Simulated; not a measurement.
# The cost of calculations on CdGa15P15O

The system is a supercell of composition CdGa15P15O with a charge of −1 per cell. A run at the HSE06 level (32 atoms, 1×1×1 shifted k mesh) needed 43 s, on one NVIDIA H100 GPU and 2 threads of an AMD EPYC 7R13 (Zen 3), building on an earlier run.

Cell: 32 atoms, edges of 9.442 Å, angles of 109.5°, 20.25 Å³ per atom. Single points with forces, computed with an electronic-structure code. Settings: a 1×1×1 shifted k mesh; spin-polarised; total moment held. Each one ran with one NVIDIA H100 GPU and 2 threads of an AMD EPYC 7R13 (Zen 3).

| Method | Basis | Gap (eV) | Largest force (eV/Å) | Net moment (μB) | Wall time | Notes |
| --- | --- | --- | --- | --- | --- | --- |
| PBE | PAW (an earlier set), 550 eV | 0.17 | 0.009 | 1.00 | 3.2 s |  |
| r²SCAN | PAW (an earlier set), 500 eV | 0.26 | 0.096 | 1.00 | 3.8 s |  |
| HSE06 | PAW (an earlier set), 420 eV | 0.62 | 0.137 | 1.00 | 43 s | started from an earlier run; also populations, field gradients and analysis of states |

No ratio to PBE is drawn for r²SCAN or HSE06, since the runs differ in settings. At one k point in this cell, the results of HSE06 may be off.

Times are wall-clock times, each measured once on a host shared with other jobs, which makes it rough. Other jobs may have used the GPU too. The times of the program are those of a development build of December 2026. With spin, its times can include a search for a lower state. Gaps lie between the cell's highest filled and lowest empty level on the k mesh. The 1×1×1 mesh is coarse, and a denser one would cost more. Results belong to these settings; their convergence is not shown here.
